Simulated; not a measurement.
# C2H5GeNa at 2 levels of theory: results, times and hardware

C2H5GeNa has 9 atoms, and is taken here as neutral and with spin multiplicity 1. A run at the r²SCAN-D4/def2-SVP level (100 basis functions) took 3.6 s, on 2 threads of an Intel Xeon at 2.5 GHz (Skylake/Cascade Lake). Every run below took under ten seconds.

Neighbour distances include: Na–Ge 2.67 Å, Ge–C 2.00 to 2.16 Å, Na–C 2.75 Å, C–C 1.47 Å. Single points, run with an electronic-structure code. Hardware for each run: 2 threads of an Intel Xeon at 2.5 GHz (Skylake/Cascade Lake).

| Method | Basis | Energy (hartree) | Wall time | Notes |
| --- | --- | --- | --- | --- |
| r²SCAN-D4 | def2-SVP (100 functions) | −2318.02072 | 3.6 s | no search from other starts |
| HF | STO-3G (42 functions) | −2289.25482 | 0.57 s |  |

No ratio is drawn from the two times, since the runs differ in settings.

The r²SCAN-D4/def2-SVP run was launched with `dft run input.yaml --threads 2 --pin off --max-ram 4350MiB --events-out events.jsonl --progress --plain --runs-dir runs`.

Times are wall-clock times, each measured once on a shared host, where other jobs can slow it. The times of the program are those of a development build of December 2026. Unless noted, its times include a search for a lower state from other starts. The results hold for the settings shown, and need not be converged.
